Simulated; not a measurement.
# Timings for As3Te2: PBE, MP2 and more

As3Te2 has 5 atoms, and is taken here as neutral and with spin multiplicity 4, which need not be its ground state. A run at the MP2/def2-TZVP level (244 basis functions) needed 34 s, on 4 threads of an Arm Neoverse V1, building on an earlier run. Every run below took under a minute.

Neighbour distances: As–Te 2.56 to 2.68 Å, As–As 2.46 to 2.47 Å. Single points, computed with an electronic-structure code. Settings: unrestricted; no search from other starts. Each run used 4 threads of an Arm Neoverse V1.

| Method | Basis | Energy (hartree) | Correlation energy (hartree) | Wall time | Notes |
| --- | --- | --- | --- | --- | --- |
| LDA | def2-TZVP (244 functions) | −7233.15896 | – | 4.8 s | core potential; started from an earlier run |
| PBE-D4 | def2-TZVP (244 functions) | −7242.77085 | – | 11 s | core potential; started from an earlier run |
| r²SCAN-D4 | def2-TZVP (244 functions) | −7243.94753 | – | 25 s | core potential; started from an earlier run |
| HF | STO-3G (108 functions) | −19722.23322 | – | 6.5 s |  |
| PBE0-D4 | def2-TZVP (244 functions) | −7242.98002 | – | 23 s | core potential; started from an earlier run |
| PBE-QIDH | def2-TZVP (244 functions) | −7241.65878 | – | 47 s | 35 frozen orbitals; core potential; started from an earlier run |
| MP2 | def2-TZVP (244 functions) | −7238.33154 | −1.65090 | 34 s | 35 frozen orbitals; core potential; started from an earlier run |

No ratio to PBE-D4/def2-TZVP is drawn for the higher levels, because of a start from an earlier run.

The MP2/def2-TZVP run was launched with `dft run in.yaml --threads 4 --pin off --events-out ev --progress --plain --max-ram 4787MiB`.

Times are wall-clock times, each measured once on a host shared with other jobs, which makes it rough. The times of the program are those of a development build of December 2026. Results belong to these settings; their convergence is not shown here.
